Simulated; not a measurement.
C2HLiSn at 2 levels of theory: results, times and hardware

C2HLiSn (SMILES [CH][C]1[Li][Sn]1) has 5 atoms, and is taken here as neutral and with spin multiplicity 3, which need not be its ground state. A run at the r²SCAN-D4/def2-SVP level (68 basis functions) needed 8.1 s, on 1 thread of an Intel Xeon at 2.5 GHz (Skylake/Cascade Lake). Every run below took under ten seconds.

Neighbour distances include: Sn–C 2.16 Å, Li–Sn 2.66 Å, C–C 1.22 Å, Li–C 2.20 Å. Single points, computed with an electronic-structure code. Settings: unrestricted. Hardware for each run: 1 thread of an Intel Xeon at 2.5 GHz (Skylake/Cascade Lake).

Method     Basis                    Energy (hartree)  Wall time  Notes
r²SCAN-D4  def2-SVP (68 functions)  −298.52421        8.1 s      no search from other starts; core potential
HF         STO-3G (43 functions)    −6045.94389       9.3 s

No cost ratio is given, since the runs differ in settings. ⟨S²⟩ of the unrestricted determinant reaches 2.25, against 2.00 for a pure spin state.

The r²SCAN-D4/def2-SVP run was launched with:
    dft run input.yaml --threads 1 --pin off --max-ram 2610MiB --events-out events.jsonl --progress --plain --runs-dir runs

Each time is the wall time of a single run on a shared host, where other jobs can slow it. The times of the program are those of a development build of December 2026. Unless noted, its times include a search for a lower state from other starts. Results belong to these settings; their convergence is not shown here.
